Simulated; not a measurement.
# The cost of calculations on Li3PS4

Li3PS4 has 8 atoms, and is taken here with a charge of +1 and with spin multiplicity 2. A run at the PBE0-D4/def2-TZVP level (227 basis functions) took 30 s, on 4 threads of an Arm Neoverse N1. Every run below took under a minute.

Neighbour distances include: S–S 2.15 Å, P–S 2.11 to 2.41 Å, Li–S 2.35 to 2.59 Å, Li–P 2.78 Å. Single points, run with an electronic-structure code. Settings: def2-TZVP (227 functions); unrestricted; no search from other starts. Hardware for each run: 4 threads of an Arm Neoverse N1.
- LDA (started from an earlier run): 25 s; energy −1949.67262 hartree
- PBE-D4 (started from an earlier run): 30 s; energy −1955.89701 hartree
- PBE0-D4: 30 s; energy −1956.04583 hartree

No ratio to PBE-D4 is drawn for PBE0-D4, since the runs differ in settings.

The PBE0-D4 run was launched with `dft run in.yaml --threads 4 --pin off --events-out ev --progress --plain --max-ram 8704MiB`.

Each time is the wall time of a single run on a host shared with other jobs, which makes it rough. The program was a development build of December 2026, and later builds may differ in speed. The results hold for the settings shown, and need not be converged.
